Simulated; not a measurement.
# What PBE and PBE0 cost for Hf3H12O12

Hf3H12O12 has 27 atoms, and is taken here as neutral and with spin multiplicity 3, which need not be its ground state. A run at the PBE0-D4/def2-TZVP level (564 basis functions) finished in 14 s, on one NVIDIA H100 GPU and 2 threads of an AMD EPYC 7R13 (Zen 3). Every run below took under a minute.

Neighbour distances: Hf–Hf 3.43 to 3.81 Å, Hf–O 1.94 to 2.20 Å, O–H 0.97 to 1.02 Å. No bond of normal length joins Hf3H10O11 and H2O, which come within 1.60 Å. Single points, computed with an electronic-structure code. Settings: def2-TZVP (564 functions); unrestricted; no search from other starts; density fitting; core potential. Each one ran with one NVIDIA H100 GPU and 2 threads of an AMD EPYC 7R13 (Zen 3).
- PBE-D4 (started from an earlier run): 13 s; energy −1054.22650 hartree
- PBE0-D4: 14 s; energy −1054.06261 hartree

No cost ratio is given, since the runs differ in settings.

The PBE0-D4 run was launched with `dft run in.yaml --threads 2 --pin off --events-out ev --progress --plain --max-ram 22528MiB --backend cuda --devices 0, --max-vram 18GiB`.

Times are wall-clock times, each measured once on a host shared with other jobs, which makes it rough. Other jobs may have used the GPU too. The times of the program are those of a development build of December 2026. Results belong to these settings; their convergence is not shown here.
